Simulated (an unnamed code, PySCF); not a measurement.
# What CCSD(T) cost for C4H7O

C4H7O (SMILES CC[CH]C=O) has 12 atoms, and is taken here as neutral and with spin multiplicity 2. A run at the CCSD(T)/def2-SVP level (105 basis functions) needed 39 s in the unnamed code, on 2 threads of an Intel Xeon at 2.5 GHz (Skylake/Cascade Lake).

Neighbour distances: C–O 1.23 Å, C–C 1.43 to 1.53 Å, C–H 1.10 to 1.12 Å. Single points, run with the unnamed code. Settings: unrestricted. Each one ran with 2 threads of an Intel Xeon at 2.5 GHz (Skylake/Cascade Lake).

| Method | Basis | Energy (hartree) | Correlation energy (hartree) | Wall time | Notes |
| --- | --- | --- | --- | --- | --- |
| MP2 | def2-TZVPP (253 functions) | −231.32532 | −0.85981 | 17 s | 5 frozen orbitals |
| CCSD(T) | def2-SVP (105 functions) | −230.98493 | −0.78095 | 39 s | 5 frozen orbitals |

No cost ratio is given, since the runs differ in settings. ⟨S²⟩ of the unrestricted determinant reaches 0.91, against 0.75 for a pure spin state.

Neighbour distances: C–O 1.23 Å, C–C 1.43 to 1.53 Å, C–H 1.10 to 1.12 Å. Single points, run with PySCF 2.14.0 (with in-house routines). Settings: def2-TZVP (197 functions); unrestricted; density fitting. Each one ran with 1 thread of an Arm Neoverse V1.

| Method | Energy (hartree) | Dipole (D) |
| --- | --- | --- |
| TPSS-D3(BJ) | −231.94555 | 3.67 |
| PBE0-D3(BJ) | −231.62825 | 3.73 |

The CCSD(T)/def2-SVP run was launched with `dft run input.yaml --threads 2 --pin off --max-ram 4350MiB --events-out events.jsonl --progress --plain --runs-dir runs`.

Times are wall-clock times, each measured once on a shared host, where other jobs can slow it. The times of the unnamed code are those of a development build of December 2026. Unless noted, its times include a search for a lower state from other starts. The results hold for the settings shown, and need not be converged.
